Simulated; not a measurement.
# The cost of calculations on Cs5

Cs5 has 5 atoms, and is taken here with a charge of +1 and with spin multiplicity 1. A run at the PBE0/def2-TZVP level (145 basis functions) took 6.0 s, on 4 threads of an Arm Neoverse V1, building on an earlier run. Every run below took under ten seconds.

Neighbour distances: Cs–Cs 5.06 to 5.73 Å. Single points, computed with an electronic-structure code. Settings: def2-TZVP (145 functions); no search from other starts; core potential; started from an earlier run. Hardware for each run: 4 threads of an Arm Neoverse V1.
- PBE: 4.7 s; energy −100.68028 hartree, HOMO–LUMO gap 0.07 eV
- r²SCAN: 9.5 s; energy −100.67949 hartree, HOMO–LUMO gap 0.26 eV
- PBE0: 6.0 s; energy −100.64182 hartree, HOMO–LUMO gap 0.80 eV

No ratio to PBE is drawn for r²SCAN or PBE0, because of a start from an earlier run.

The PBE0 run was launched with `dft run in.yaml --threads 4 --pin off --events-out ev --progress --plain --max-ram 3916MiB`.

Times are wall-clock times, each measured once on a host shared with other jobs, which makes it rough. The times of the program are those of a development build of December 2026. Results belong to these settings; their convergence is not shown here.
